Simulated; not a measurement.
# How long does r²SCAN take for K26CuCl27?

The system is a supercell of composition K26CuCl27 with a charge of +1 per cell. A run at the r²SCAN level (54 atoms, 2×2×2 k mesh) took 6.7 min, on 4 threads of an Arm Neoverse V1. Every run below took under ten minutes.

Cell: 54 atoms, edges of 13.349 Å, angles of 60°, 31.15 Å³ per atom. Single points with forces, stress, populations and field gradients, computed with an electronic-structure code. Settings: a 2×2×2 k mesh; spin-polarised. Each run used 4 threads of an Arm Neoverse V1.

| Method | Basis | Gap (eV) | Largest force (eV/Å) | Net moment (μB) | Wall time | Notes |
| --- | --- | --- | --- | --- | --- | --- |
| PBE+U | PAW, 420 eV | none | 0.055 | 1.00 | 4.8 min | U = 5 eV on Cu |
| r²SCAN | PAW, 500 eV | none | 0.090 | 1.00 | 6.7 min |  |

No cost ratio is given, since the runs differ in settings.

The r²SCAN run was launched with `dft run input.yaml --threads 4 --pin off --max-ram 10240MiB --backend cpu --events-out ev --progress --plain --runs-dir out`.

Each time is the wall time of a single run on a host shared with other jobs, which makes it rough. The times of the program are those of a development build of December 2026. With spin, its times can include a search for a lower state. The results hold for the settings shown, and need not be converged.
